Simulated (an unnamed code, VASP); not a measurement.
# LiAlH4 at 2 levels of theory: results, times and hardware

The system is a crystal of composition LiAlH4. A relaxation of cell and atoms at the r²SCAN+rVV10 level (6 atoms, 6×8×6 k mesh) needed 26 min in VASP, with 1 MPI rank on an Intel Xeon.

Starting cell: 6 atoms, space group P2/m, edges of 4.289, 2.740 and 4.895 Å, angles of 90°, 90.6° and 90°, 9.58 Å³ per atom. Relaxation of cell and atoms, run with VASP 6.6.1. Settings: plane waves to 830 eV with PAW (Al, H, Li_sv); a 6×8×6 k mesh; no spin polarisation. r²SCAN+rVV10 took 26 min with 1 MPI rank on an Intel Xeon. Result: relaxed volume 9.49 Å³/atom, gap 4.04 eV.

The time of r²SCAN+rVV10 includes a first relaxation with PBE, which took 8.6 min.

Starting cell: 6 atoms, space group P1, edges of 4.276, 2.751 and 4.936 Å, angles of 89.2°, 91.3° and 89.7°, 9.67 Å³ per atom. Relaxation of cell and atoms, run with the unnamed code. Settings: plane waves to 420 eV with PAW; a 4×6×4 k mesh; no spin polarisation; PBEsol. Result: relaxed volume 9.61 Å³/atom, gap 3.39 eV.

Each step of the r²SCAN+rVV10 run was launched with `mpirun -np 1 vasp_std > vasp.out`.

Each time is the wall time of a single run on a host shared with other jobs, which makes it rough. Gaps are read on the k mesh, which can miss the band edges. The results hold for the settings shown, and need not be converged.
